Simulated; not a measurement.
# What LDA and CCSD(T) cost for C2H6GeSn

C2H6GeSn (SMILES C=[C]1[GeH2][SnH2]1) has 10 atoms, and is taken here as neutral and with spin multiplicity 1. A run at the CCSD(T)/def2-TZVPP level (244 basis functions) needed 56 s, on 4 threads of an Intel Xeon 6975P-C (Granite Rapids). Every run below took under a minute.

Neighbour distances include: Sn–Ge 2.56 Å, Sn–C 2.16 Å, Ge–C 1.96 Å, C–C 1.32 Å. Single points, run with an electronic-structure code. Settings: core potential. Each run used 4 threads of an Intel Xeon 6975P-C (Granite Rapids).

| Method | Basis | Energy (hartree) | Correlation energy (hartree) | HOMO–LUMO gap (eV) | Dipole (D) | Wall time | Notes |
| --- | --- | --- | --- | --- | --- | --- | --- |
| LDA | def2-TZVPP (244 functions) | −2366.80780 | – | 3.69 | – | 1.1 s |  |
| revPBE-D4 | def2-TZVPP (244 functions) | −2370.94723 | – | 3.76 | – | 1.1 s |  |
| B97M-V | def2-TZVPP (244 functions) | −2370.67934 | – | 4.14 | – | 4.6 s |  |
| r²SCAN-D4 | def2-TZVPP (244 functions) | −2371.08329 | – | 4.10 | 0.34 | 2.9 s | also forces |
| HSE06-D4 | def2-TZVPP (244 functions) | −2370.70368 | – | 4.82 | – | 2.5 s |  |
| PBE0-D4 | def2-TZVPP (244 functions) | −2370.71014 | – | 5.59 | – | 2.1 s |  |
| r²SCAN0-D4 | def2-TZVPP (244 functions) | −2371.02593 | – | 5.81 | – | 2.9 s |  |
| B2PLYP | def2-TZVPP (244 functions) | −2370.40270 | – | – | – | 3.8 s | 15 frozen orbitals |
| MP2 | def2-QZVPP (465 functions) | −2369.32553 | −1.40720 | – | – | 19 s | 15 frozen orbitals |
| RPA@PBE | def2-TZVPP (244 functions) | −2369.22572 | −1.42429 | – | – | 4.0 s | 15 frozen orbitals |
| CCSD(T) | def2-TZVPP (244 functions) | −2368.84357 | −0.97195 | – | – | 56 s | 15 frozen orbitals |

With matching settings and hardware, B2PLYP/def2-TZVPP took about 3.6 times as long as LDA/def2-TZVPP, RPA@PBE/def2-TZVPP about 3.8 times and CCSD(T)/def2-TZVPP about 53 times. No ratio to LDA/def2-TZVPP is drawn for r²SCAN-D4/def2-TZVPP or MP2/def2-QZVPP, since the runs differ in settings.

Times are wall-clock times, each measured once on a shared host, where other jobs can slow it. The program was a development build of December 2026, and later builds may differ in speed. Unless noted, its times include a search for a lower state from other starts. Results belong to these settings; their convergence is not shown here.
